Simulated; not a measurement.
Timings for La15PO24: PBE, HSE06 and more

The system is a supercell of composition La15PO24 with a charge of +1 per cell. A run at the HSE06 level (40 atoms, 1×1×1 shifted k mesh) took 1.8 min, on 8 threads of an AMD EPYC 9R45 (Zen 5), building on an earlier run.

Cell: 40 atoms, edges of 7.881, 7.881 and 12.376 Å, angles of 90°, 90° and 120°, 16.64 Å³ per atom. Single points with forces, computed with an electronic-structure code. Settings: a 1×1×1 shifted k mesh; spin-polarised; total moment held. Each run used 8 threads of an AMD EPYC 9R45 (Zen 5).

Method  Basis                         Gap (eV)  Largest force (eV/Å)  Net moment (μB)  Wall time  Notes
LDA     PAW (an earlier set), 420 eV  0.57      0.553                 1.00             8.8 s
PBE     PAW (an earlier set), 550 eV  0.84      0.021                 1.00             11 s
r²SCAN  PAW (an earlier set), 500 eV  1.18      0.373                 1.00             14 s
HSE06   PAW (an earlier set), 420 eV  1.88      0.477                 1.00             1.8 min    started from an earlier run; also populations, field gradients and analysis of states

No ratio to PBE is drawn for r²SCAN or HSE06, since the runs differ in settings. The gap is 1.31 eV wider with HSE06 than with LDA.

The HSE06 run was launched with:
    dft run input.yaml --threads 8 --pin off --max-ram 18841MiB --backend cpu --events-out ev --progress --plain --runs-dir out

Each time is the wall time of a single run on a shared host, where other jobs can slow it. The times of the program are those of a development build of December 2026. With spin, its times can include a search for a lower state. Gaps lie between the cell's highest filled and lowest empty level on the k mesh. The 1×1×1 mesh is coarse, and a denser one would cost more. Results belong to these settings; their convergence is not shown here.
